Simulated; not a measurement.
# Timings for C2HBF: HF and r²SCAN

C2HBF (SMILES B=C=[C-]F) has 5 atoms, and is taken here with a charge of −1 and with spin multiplicity 1. A run at the r²SCAN-D4/def2-SVPD level (91 basis functions) finished in 1.7 s, on 1 thread of an Arm Neoverse V1. Every run below took under ten seconds.

Neighbour distances: C–F 1.56 Å, C–C 1.34 Å, B–C 1.35 Å, B–H 1.17 Å. Single points, computed with an electronic-structure code. Each run used 1 thread of an Arm Neoverse V1.

| Method | Basis | Energy (hartree) | Wall time | Notes |
| --- | --- | --- | --- | --- |
| r²SCAN-D4 | def2-SVPD (91 functions) | −201.13584 | 1.7 s | no search from other starts |
| HF | STO-3G (21 functions) | −197.44301 | 0.10 s |  |

No ratio is drawn from the two times, since the runs differ in settings.

The r²SCAN-D4/def2-SVPD run was launched with `dft run input.yaml --threads 1 --pin off --max-ram 2610MiB --events-out events.jsonl --progress --plain --runs-dir runs`.

Times are wall-clock times, each measured once on a host shared with other jobs, which makes it rough. The program was a development build of December 2026, and later builds may differ in speed. Unless noted, its times include a search for a lower state from other starts. Results belong to these settings; their convergence is not shown here.
